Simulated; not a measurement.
Timings for C2H7NaSi: HF and r²SCAN

C2H7NaSi (SMILES C[Si+](C)[NaH-]) has 11 atoms, and is taken here as neutral and with spin multiplicity 1. A run at the r²SCAN-D4/def2-SVP level (96 basis functions) took 5.1 s, on 1 thread of an Arm Neoverse V2.

Neighbour distances: Na–Si 2.79 Å, Si–C 1.90 to 1.91 Å, Na–H 1.61 Å, C–H 1.09 Å. Single points, computed with an electronic-structure code. Each run used 1 thread of an Arm Neoverse V2.

Method     Basis                    Energy (hartree)  Wall time  Notes
r²SCAN-D4  def2-SVP (96 functions)  −531.78266        5.1 s      no search from other starts
HF         STO-3G (35 functions)    −524.20009        0.18 s

No cost ratio is given, since the runs differ in settings.

The r²SCAN-D4/def2-SVP run was launched with:
    dft run input.yaml --threads 1 --pin off --max-ram 2610MiB --events-out events.jsonl --progress --plain --runs-dir runs

Each time is the wall time of a single run on a host shared with other jobs, which makes it rough. The times of the program are those of a development build of December 2026. Unless noted, its times include a search for a lower state from other starts. Results belong to these settings; their convergence is not shown here.
